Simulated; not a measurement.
# How long does r²SCAN take for C4H6F3N?

C4H6F3N (SMILES FC(F)C1(F)CNC1) has 14 atoms, and is taken here as neutral and with spin multiplicity 1. A run at the r²SCAN-D4/def2-SVP level (142 basis functions) finished in 0.88 s, on 4 threads of an Intel Xeon 6975P-C (Granite Rapids). Every run below took under ten seconds.

Neighbour distances include: C–F 1.35 to 1.38 Å, C–N 1.47 Å, C–C 1.53 Å, N–H 1.01 Å. Single points, run with an electronic-structure code. Hardware for each run: 4 threads of an Intel Xeon 6975P-C (Granite Rapids).
- r²SCAN-D4 (def2-SVP, 142 functions; no search from other starts): 0.88 s; energy −509.63550 hartree
- HF (STO-3G, 46 functions): 0.14 s; energy −500.94227 hartree

No cost ratio is given, since the runs differ in settings.

The r²SCAN-D4/def2-SVP run was launched with `dft run input.yaml --threads 4 --pin off --max-ram 7830MiB --events-out events.jsonl --progress --plain --runs-dir runs`.

Each time is the wall time of a single run on a host shared with other jobs, which makes it rough. The times of the program are those of a development build of December 2026. Unless noted, its times include a search for a lower state from other starts. The results hold for the settings shown, and need not be converged.
